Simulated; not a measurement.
How long does r²SCAN take for MgFeO3?

The system is a crystal of composition MgFeO3. A run at the r²SCAN level (10 atoms, 12×12×4 k mesh) took 67 s, on 1 thread of an AMD EPYC 9R45 (Zen 5). Every run below took under five minutes.

Cell: 10 atoms, space group P6_3/mmc, edges of 3.268, 3.268 and 11.289 Å, angles of 90°, 90° and 120°, 10.44 Å³ per atom. Single points with forces, stress and populations, run with an electronic-structure code. Settings: spin-polarised. Hardware for each run: 1 thread of an AMD EPYC 9R45 (Zen 5).

Method  Basis        k mesh   Gap (eV)  Pressure (GPa)  Largest force (eV/Å)  Net moment (μB)  Wall time
PBE     PAW, 420 eV  6×6×2    none      0.7             0.024                 7.10             6.7 s
r²SCAN  PAW, 500 eV  12×12×4  none      −2.5            –                     7.79             67 s

No cost ratio is given, since the runs differ in settings.

The r²SCAN run was launched with:
    dft run input.yaml --threads 1 --pin off --max-ram 2560MiB --backend cpu --events-out ev --progress --plain --runs-dir out

Each time is the wall time of a single run on a host shared with other jobs, which makes it rough. The times of the program are those of a development build of December 2026. With spin, its times can include a search for a lower state. Some runs may not have reached the lowest state. The results hold for the settings shown, and need not be converged.
